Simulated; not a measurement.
# ZnSnSiH4O at 2 levels of theory: results, times and hardware

ZnSnSiH4O (SMILES [O]1[SiH2][Zn][SnH2]1) has 8 atoms, and is taken here as neutral and with spin multiplicity 1. A run at the r²SCAN-D4/def2-SVP level (109 basis functions) needed 3.6 s, on 2 threads of an Arm Neoverse V2. Every run below took under ten seconds.

Neighbour distances include: Zn–Sn 2.91 Å, Sn–O 2.46 Å, Zn–Si 2.51 Å, Si–O 1.53 Å. Single points, computed with an electronic-structure code. Each one ran with 2 threads of an Arm Neoverse V2.

| Method | Basis | Energy (hartree) | HOMO–LUMO gap (eV) | Wall time | Notes |
| --- | --- | --- | --- | --- | --- |
| r²SCAN-D4 | def2-SVP (109 functions) | −2360.37693 | 2.57 | 3.6 s | no search from other starts; core potential |
| HF | STO-3G (63 functions) | −8082.20071 | – | 7.5 s |  |

No cost ratio is given, since the runs differ in settings.

The r²SCAN-D4/def2-SVP run was launched with `dft run input.yaml --threads 2 --pin off --max-ram 4350MiB --events-out events.jsonl --progress --plain --runs-dir runs`.

Each time is the wall time of a single run on a host shared with other jobs, which makes it rough. The times of the program are those of a development build of December 2026. Unless noted, its times include a search for a lower state from other starts. The results hold for the settings shown, and need not be converged.
